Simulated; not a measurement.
Timings for Si3NH3: HF and r²SCAN

Si3NH3 (SMILES [Si]=[Si]=N[SiH3]) has 7 atoms, and is taken here as neutral and with spin multiplicity 3, which need not be its ground state. A run at the r²SCAN-D4/def2-SVP level (83 basis functions) took 2.5 s, on 2 threads of an Intel Xeon Platinum 8488C (Sapphire Rapids).

Neighbour distances: Si–Si 2.18 Å, Si–N 1.63 to 1.70 Å, Si–H 1.47 to 1.48 Å. Single points, run with an electronic-structure code. Settings: unrestricted. Hardware for each run: 2 threads of an Intel Xeon Platinum 8488C (Sapphire Rapids).

Method     Basis                    Energy (hartree)  Wall time  Notes
r²SCAN-D4  def2-SVP (83 functions)  −924.52644        2.5 s      no search from other starts
HF         STO-3G (35 functions)    −912.14121        1.3 s

No cost ratio is given, since the runs differ in settings. ⟨S²⟩ of the unrestricted determinant reaches 2.39, against 2.00 for a pure spin state.

The r²SCAN-D4/def2-SVP run was launched with:
    dft run input.yaml --threads 2 --pin off --max-ram 4350MiB --events-out events.jsonl --progress --plain --runs-dir runs

Each time is the wall time of a single run on a host shared with other jobs, which makes it rough. The times of the program are those of a development build of December 2026. Unless noted, its times include a search for a lower state from other starts. The results hold for the settings shown, and need not be converged.
